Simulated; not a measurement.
# What HF and r²SCAN cost for C3H7FO

C3H7FO has 12 atoms, and is taken here with a charge of +1 and with spin multiplicity 2. A run at the r²SCAN-D4/def2-SVP level (105 basis functions) needed 4.2 s, on 2 threads of an Intel Xeon at 2.5 GHz (Skylake/Cascade Lake). Every run below took under ten seconds.

Neighbour distances: C–F 1.32 Å, C–C 1.39 to 1.45 Å, O–H 0.97 Å, C–H 1.08 to 1.10 Å. No bond of normal length joins C3H5F and H2O, which come within 1.97 Å. Single points, computed with an electronic-structure code. Settings: unrestricted. Each run used 2 threads of an Intel Xeon at 2.5 GHz (Skylake/Cascade Lake).

| Method | Basis | Energy (hartree) | Wall time | Notes |
| --- | --- | --- | --- | --- |
| r²SCAN-D4 | def2-SVP (105 functions) | −292.87877 | 4.2 s | no search from other starts |
| HF | STO-3G (32 functions) | −287.87819 | 0.58 s |  |

No cost ratio is given, since the runs differ in settings.

The r²SCAN-D4/def2-SVP run was launched with `dft run input.yaml --threads 2 --pin off --max-ram 4350MiB --events-out events.jsonl --progress --plain --runs-dir runs`.

Each time is the wall time of a single run on a host shared with other jobs, which makes it rough. The times of the program are those of a development build of December 2026. Unless noted, its times include a search for a lower state from other starts. Results belong to these settings; their convergence is not shown here.
